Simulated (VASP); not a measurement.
# What PBE and r²SCAN cost for TmSb

The system is a crystal of composition TmSb. A run at the r²SCAN level (2 atoms, 8×8×8 k mesh) needed 14 min in VASP, with 1 MPI rank on an Intel Xeon 6975P-C (Granite Rapids).

Cell: 2 atoms, space group F-43m, edges of 4.970 Å, angles of 60°, 43.39 Å³ per atom. Single points with populations, computed with VASP 6.6.1. Settings: spin-polarised. Each one ran with 1 MPI rank on an Intel Xeon 6975P-C (Granite Rapids).
- PBE (plane waves to 600 eV with PAW (Sb, Tm); 6×6×6 mesh; also fields on a grid): 91 s; no gap, pressure −0.4 GPa, net moment 2.00 μB
- r²SCAN (plane waves to 800 eV with PAW (Sb, Tm); 8×8×8 mesh): 14 min; no gap, pressure −1.1 GPa, net moment 2.01 μB

No ratio is drawn from the two times, since the runs differ in settings. The time of r²SCAN includes a first step with PBE, which took 4.6 min.

Each step of the r²SCAN run was launched with `mpirun -np 1 vasp_std > vasp.out`.

Times are wall-clock times, each measured once on a shared host, where other jobs can slow it. Some runs may not have reached the lowest state. Results belong to these settings; their convergence is not shown here.
